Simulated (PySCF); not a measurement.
# How long does B3LYP take for C7H5NO6?

C7H5NO6 (SMILES O=C(O)c1cc(C(=O)O)c(C(=O)O)[nH]1) has 19 atoms, and is taken here as neutral and with spin multiplicity 1. An NMR calculation at the B3LYP/pcSseg-1 level (263 basis functions) took 3.7 min in PySCF, on 1 thread of an Intel Xeon Platinum 8375C (Ice Lake). Every run below took under ten minutes.

Neighbour distances include: C–O 1.20 to 1.34 Å, C–N 1.35 to 1.36 Å, C–C 1.38 to 1.47 Å, O–H 0.97 Å. NMR calculations, run with PySCF 2.14.0 (with in-house routines). Settings: pcSseg-1 (263 functions); density fitting. Hardware for each run: 1 thread of an Intel Xeon Platinum 8375C (Ice Lake).

| Method | Mean C shielding (ppm) | Mean H shielding (ppm) | HOMO–LUMO gap (eV) | Wall time | Notes |
| --- | --- | --- | --- | --- | --- |
| PBE | 41.2 | 24.54 | 3.52 | 4.9 min |  |
| B3LYP | 36.6 | 24.57 | 5.07 | 3.7 min |  |
| PBE0 | 42.6 | 24.36 | 5.48 | 3.5 min | also fields on a grid |

No ratio to PBE is drawn for B3LYP or PBE0, because of different settings or possibly different loads on the hosts. A busy host probably lengthened the runs of PBE, B3LYP and PBE0.

Each time is the wall time of a single run on a shared host, where other jobs can slow it. Results belong to these settings; their convergence is not shown here.
